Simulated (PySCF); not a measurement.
# YbH5O: results and run times by method

YbH5O has 7 atoms, and is taken here with a charge of −1 and with spin multiplicity 1. A run at the TPSS level (70 basis functions) took 4.2 s in PySCF, on 2 threads of an Arm Neoverse V1, building on an earlier run.

Neighbour distances: Yb–O 2.54 Å, Yb–H 2.24 to 2.48 Å, O–H 0.99 Å. Single points with forces, run with PySCF 2.14.0. Settings: Yb lcecp-0-SVP with ECP60, H def2-SVP, O def2-SVP (70 functions); density fitting; 14 f electrons in the core, outside the multiplicity; started from an earlier run. Hardware for each run: 2 threads of an Arm Neoverse V1.

| Method | Energy (hartree) | HOMO–LUMO gap (eV) | Wall time |
| --- | --- | --- | --- |
| revPBE | −111.14083 | 3.45 | 2.9 s |
| TPSS | −111.14725 | 3.79 | 4.2 s |

No cost ratio is given, because of a start from an earlier run.

The TPSS run was launched with `OMP_NUM_THREADS=2 python run.py`.

Each time is the wall time of a single run on a shared host, where other jobs can slow it. The results hold for the settings shown, and need not be converged.
